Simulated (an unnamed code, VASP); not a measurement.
# Timings for LaAlH6: PBEsol and r²SCAN

The system is a crystal of composition LaAlH6. A relaxation of cell and atoms at the r²SCAN+rVV10 level (8 atoms, 8×8×4 k mesh) finished in 53 s in the unnamed code, on 4 threads of an Intel Xeon at 2.5 GHz (Skylake/Cascade Lake).

Starting cell: 8 atoms, space group P4/mmm, edges of 3.315, 3.315 and 6.097 Å, angles of 90°, 8.37 Å³ per atom. Relaxation of cell and atoms, run with the unnamed code. Settings: plane waves to 500 eV with PAW; an 8×8×4 k mesh; no spin polarisation. r²SCAN+rVV10 took 53 s on 4 threads of an Intel Xeon at 2.5 GHz (Skylake/Cascade Lake). Result: relaxed volume 8.52 Å³/atom, no gap.

Another cell: 8 atoms, space group P4/mmm, edges of 3.444, 3.444 and 5.206 Å, angles of 90°, 7.72 Å³ per atom. Single point with forces, stress and fields on a grid, computed with VASP 6.6.1. Settings: plane waves to 500 eV with PAW (Al, H, La); a 6×6×4 k mesh; no spin polarisation; PBEsol. Result: no gap, pressure −0.2 GPa.

The r²SCAN+rVV10 run was launched with `dft run input.yaml --threads 4 --pin off --max-ram 4608MiB --backend cpu --events-out ev --progress --plain --runs-dir out`.

Times are wall-clock times, each measured once on a host shared with other jobs, which makes it rough. The times of the unnamed code are those of a development build of December 2026. Results belong to these settings; their convergence is not shown here.
